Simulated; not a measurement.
CH4GaO at 2 levels of theory: results, times and hardware

CH4GaO (SMILES C[O+]=[Ga-3].[H+]) has 7 atoms, and is taken here with a charge of −1 and with spin multiplicity 1. A run at the r²SCAN-D4/def2-SVPD level (113 basis functions) needed 1.8 s, on 2 threads of an Intel Xeon at 2.7 GHz.

Neighbour distances: Ga–O 1.85 Å, C–O 1.38 Å, C–H 1.10 Å. No bond of normal length joins CH3GaO and H, which come within 2.33 Å. Single points, run with an electronic-structure code. Each one ran with 2 threads of an Intel Xeon at 2.7 GHz.

Method     Basis                      Energy (hartree)  Wall time  Notes
r²SCAN-D4  def2-SVPD (113 functions)  −2040.17052       1.8 s      no search from other starts
HF         STO-3G (32 functions)      −2014.13887       0.73 s

No ratio is drawn from the two times, since the runs differ in settings.

The r²SCAN-D4/def2-SVPD run was launched with:
    dft run input.yaml --threads 2 --pin off --max-ram 4350MiB --events-out events.jsonl --progress --plain --runs-dir runs

Each time is the wall time of a single run on a host shared with other jobs, which makes it rough. The times of the program are those of a development build of December 2026. Unless noted, its times include a search for a lower state from other starts. Results belong to these settings; their convergence is not shown here.
